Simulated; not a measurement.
# How long does r²SCAN take for Rb2KMnF6?

The system is a crystal of composition Rb2KMnF6. A relaxation of cell and atoms at the r²SCAN level (10 atoms, 4×4×4 k mesh) needed 3.7 min, on 1 thread of a virtual AMD Turin (Zen 5). Every run below took under ten minutes.

Starting cell: 10 atoms, space group I4/mmm, edges of 6.453 Å, angles of 121.6°, 121.6° and 87.3°, 18.52 Å³ per atom. Relaxations of cell and atoms, run with an electronic-structure code. Further output: populations. Settings: spin-polarised.

| Method | Basis | k mesh | Relaxed volume (Å³/atom) | Gap (eV) | Net moment (μB) | Wall time | Hardware |
| --- | --- | --- | --- | --- | --- | --- | --- |
| PBE | PAW, 420 eV | 8×8×8 | 18.43 | 0.73 | 4.00 | 8.7 min | 1 thread, Arm Neoverse V1 |
| r²SCAN | PAW, 500 eV | 4×4×4 | 17.35 | 1.15 | 4.00 | 3.7 min | 1 thread, virtual AMD Turin (Zen 5) |

No ratio is drawn from the two times, since the runs differ in hardware and settings.

The r²SCAN run was launched with `dft run input.yaml --threads 1 --pin off --max-ram 3072MiB --backend cpu --events-out ev --progress --plain --runs-dir out`.

Times are wall-clock times, each measured once on a shared host, where other jobs can slow it. The program was a development build of December 2026, and later builds may differ in speed. With spin, its times can include a search for a lower state. Gaps are read on the k mesh, which can miss the band edges. Some runs may not have reached the lowest state. Results belong to these settings; their convergence is not shown here.
